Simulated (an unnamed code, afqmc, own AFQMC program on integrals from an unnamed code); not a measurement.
# Timings for CHO: PBE and more

CHO has 3 atoms, and is taken here as neutral and with spin multiplicity 2.

Neighbour distances: C–O 1.26 Å, O–H 0.98 Å. The geometry need not be a minimum. Single points, computed with the unnamed code. Settings: unrestricted.

| Method | Basis | Energy (hartree) | Correlation energy (hartree) | Wall time | Hardware | Notes |
| --- | --- | --- | --- | --- | --- | --- |
| PBE | cc-pVDZ (33 functions) | −113.66292 | – | 0.69 s | 1 thread, AMD EPYC 7R13 (Zen 3) |  |
| r²SCAN | cc-pVDZ (33 functions) | −113.73313 | – | 0.57 s | 1 thread, Intel Xeon 6975P-C (Granite Rapids) |  |
| HF | cc-pVDZ (33 functions) | −113.20816 | – | 1.7 s | 1 thread, AMD EPYC 7R13 (Zen 3) |  |
| B3LYP | cc-pVDZ (33 functions) | −113.79435 | – | 0.46 s | 1 thread, AMD EPYC 7R13 (Zen 3) |  |
| BHLYP | cc-pVDZ (33 functions) | −113.73714 | – | 0.46 s | 1 thread, AMD EPYC 7R13 (Zen 3) |  |
| ωB97M-V | cc-pVDZ (33 functions) | −113.75745 | – | 0.96 s | 1 thread, Intel Xeon 6975P-C (Granite Rapids) |  |
| B2PLYP | cc-pVDZ (33 functions) | −113.69052 | – | 0.55 s | 1 thread, AMD EPYC 7R13 (Zen 3) | 2 frozen orbitals |
| RPA@PBE | cc-pVDZ (33 functions) | −113.63451 | −0.44687 | 0.98 s | 1 thread, AMD EPYC 7R13 (Zen 3) | 2 frozen orbitals |
| CCSD(T) | cc-pVDZ (33 functions) | −113.51007 | −0.30191 | 1.5 s | 1 thread, AMD EPYC 7R13 (Zen 3) | 2 frozen orbitals; also forces |
| CCSD(T) | def2-QZVPP (144 functions) | −113.65258 | −0.40040 | 9.5 s | 1 × NVIDIA H100 + 1 thread, AMD EPYC 7R13 (Zen 3) | 2 frozen orbitals |
| CCSDT(Q) | cc-pVDZ (33 functions) | −113.51150 | −0.30334 | 10 s | 1 thread, AMD EPYC 7R13 (Zen 3) | 2 frozen orbitals |
| CCSDTQ | cc-pVDZ (33 functions) | −113.51141 | −0.30325 | 43 s | 1 × NVIDIA H100 + 2 threads, AMD EPYC 7R13 (Zen 3) | 2 frozen orbitals |

No ratio to PBE/cc-pVDZ is drawn for the higher levels, because of different hardware or settings or searches for a lower state. CCSDTQ/cc-pVDZ lies 1.34 millihartree below CCSD(T)/cc-pVDZ.

The geometry is the same as above. Single points, computed with afqmc (an in-house AFQMC program). Settings: unrestricted; 11 correlated electrons; integrals made beforehand.

| Method | Basis | Energy (hartree) | Hardware | Notes |
| --- | --- | --- | --- | --- |
| AFQMC/HF | cc-pVDZ (33 functions) | −113.51395 | 1 thread, Intel Xeon 6975P-C (Granite Rapids) | phaseless, with the HF trial state; statistical error 3.41 millihartree |
| AFQMC/HF | cc-pVQZ (140 functions) | −113.65276 | 1 × NVIDIA H100 + 2 threads, AMD EPYC 7R13 (Zen 3) | phaseless, with the HF trial state; statistical error 1.81 millihartree |

The AFQMC/HF/cc-pVQZ run was launched with `afqmc ham --method phaseless --trial hf --walkers 200 --populations 10 --least-time 40 --time-step 0.005 --steps-per-block 20 --equilibration-blocks 112 --max-blocks 4000 --target-error 0.001 --factor-cut 1e-05 --start spin_pure --seed 4980 --taylor-order 6`.

Times are wall-clock times, each measured once on a host shared with other jobs, which makes it rough. Other jobs may have used the GPU too. The unnamed code was a development build of December 2026, and later builds may differ in speed. Unless noted, its times include a search for a lower state from other starts. The results hold for the settings shown, and need not be converged.
